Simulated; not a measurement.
# What PBE and r²SCAN cost for SnGeO2

The system is a crystal of composition SnGeO2. A run at the r²SCAN level (8 atoms, 8×4×6 k mesh) needed 24 s, on 4 threads of an Arm Neoverse V2, building on an earlier run. Every run below took under five minutes.

Cell: 8 atoms, space group Pmn2_1, edges of 3.361, 9.871 and 4.331 Å, angles of 90°, 17.96 Å³ per atom. Single points, computed with an electronic-structure code. Settings: no spin polarisation. Each run used 4 threads of an Arm Neoverse V2.

| Method | Basis | k mesh | Gap (eV) | Pressure (GPa) | Largest force (eV/Å) | Wall time | Notes |
| --- | --- | --- | --- | --- | --- | --- | --- |
| PBE | PAW, 420 eV | 6×2×4 | 1.20 | 0.0 | 0.009 | 3.8 s | also forces and stress |
| PBEsol | PAW, 420 eV | 8×4×6 | 1.08 | −3.7 | 0.318 | 90 s | also forces, stress, bands on a path, DOS, Bader charges, populations and fields on a grid |
| r²SCAN | PAW, 500 eV | 8×4×6 | 1.41 | – | – | 24 s | started from an earlier run; also analysis of states |

No ratio to PBE is drawn for r²SCAN, since the runs differ in settings.

The r²SCAN run was launched with `dft run input.yaml --threads 4 --pin off --max-ram 8192MiB --backend cpu --events-out ev --progress --plain --runs-dir out`.

Times are wall-clock times, each measured once on a host shared with other jobs, which makes it rough. The times of the program are those of a development build of December 2026. Gaps are read on the k mesh, which can miss the band edges. The results hold for the settings shown, and need not be converged.
